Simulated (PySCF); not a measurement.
# C6H8O at 3 levels of theory: results, times and hardware

C6H8O (SMILES OC1C2C=CCC12) has 15 atoms, and is taken here as neutral and with spin multiplicity 1. An NMR calculation at the PBE0/6-31++G** level (174 basis functions) took 21 s in PySCF, on 1 thread of an Arm Neoverse V1. Every run below took under a minute.

Neighbour distances: C–O 1.39 Å, C–C 1.33 to 1.52 Å, O–H 0.96 Å, C–H 1.08 to 1.09 Å. NMR calculations with field gradients, computed with PySCF 2.14.0 (with in-house routines). Settings: density fitting. Each run used 1 thread of an Arm Neoverse V1.

| Method | Basis | Mean C shielding (ppm) | Mean H shielding (ppm) | HOMO–LUMO gap (eV) | Wall time | Notes |
| --- | --- | --- | --- | --- | --- | --- |
| BP86 | 6-31G (79 functions) | 127.4 | 30.19 | 4.67 | 15 s | also a triplet excitation |
| LC-ωPBE | 3-21G (79 functions) | 149.0 | 30.48 | 11.96 | 9.2 s | continuum solvent, cyclohexane |
| PBE0 | 6-31++G** (174 functions) | 128.1 | 28.95 | 6.28 | 21 s |  |

No ratio to BP86/6-31G is drawn for LC-ωPBE/3-21G or PBE0/6-31++G**, since the runs differ in settings.

Times are wall-clock times, each measured once on a host shared with other jobs, which makes it rough. The results hold for the settings shown, and need not be converged.
